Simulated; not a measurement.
# Al2SnH2O at 2 levels of theory: results, times and hardware

Al2SnH2O has 6 atoms, and is taken here as neutral and with spin multiplicity 3, which need not be its ground state. A run at the r²SCAN-D4/def2-SVP level (86 basis functions) finished in 8.7 s, on 1 thread of an Arm Neoverse V1. Every run below took under a minute.

Neighbour distances: Al–Sn 2.59 Å, Al–O 1.66 to 1.72 Å, Al–H 1.56 to 1.57 Å. Single points, computed with an electronic-structure code. Settings: unrestricted. Each run used 1 thread of an Arm Neoverse V1.
- r²SCAN-D4 (def2-SVP, 86 functions; no search from other starts; core potential): 8.7 s; energy −775.38348 hartree
- HF (STO-3G, 52 functions): 11 s; energy −6516.25431 hartree

No ratio is drawn from the two times, since the runs differ in settings. ⟨S²⟩ of the unrestricted determinant reaches 2.99, against 2.00 for a pure spin state.

The r²SCAN-D4/def2-SVP run was launched with `dft run input.yaml --threads 1 --pin off --max-ram 2610MiB --events-out events.jsonl --progress --plain --runs-dir runs`.

Times are wall-clock times, each measured once on a shared host, where other jobs can slow it. The times of the program are those of a development build of December 2026. Unless noted, its times include a search for a lower state from other starts. Results belong to these settings; their convergence is not shown here.
